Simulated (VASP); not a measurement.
Mg5Zn11O16 at 2 levels of theory: results, times and hardware

The system is a periodic cell of composition Mg5Zn11O16. A run at the HSE06 level (64 atoms, 1×1×1 k mesh) finished in 17 min in VASP, on one NVIDIA H100 GPU and 4 MPI ranks on an AMD EPYC 7R13 (Zen 3).

Cell: 64 atoms, space group P1, edges of 8.501 Å, angles of 90°, 9.60 Å³ per atom. Single points with forces and stress, computed with VASP 6.6.1. Settings: plane waves to 520 eV with PAW (Mg, O, Zn); no spin polarisation.

Method  k mesh         Gap (eV)  Pressure (GPa)  Largest force (eV/Å)  Wall time  Hardware                                               Notes
PBEsol  1×1×1 shifted  2.82      0.7             0.083                 40 min     1 MPI rank, Intel Xeon Platinum 8259CL (Cascade Lake)  symmetry off
HSE06   1×1×1          3.35      1.2             0.164                 17 min     1 × NVIDIA H100 + 4 MPI ranks, AMD EPYC 7R13 (Zen 3)   PRECFOCK = Fast; also fields on a grid

No cost ratio is given, since the runs differ in hardware and settings. The time of HSE06 includes a first step with PBE, which took 4.4 min. A busy host probably lengthened the run of HSE06.

Each step of the HSE06 run was launched with:
    mpirun -np 4 vasp_gam > vasp.out

Each time is the wall time of a single run on a shared host, where other jobs can slow it. Other jobs may have used the GPU too. Gaps are read on the k mesh, which can miss the band edges. The 1×1×1 mesh is coarse, and a denser one would cost more. The results hold for the settings shown, and need not be converged.
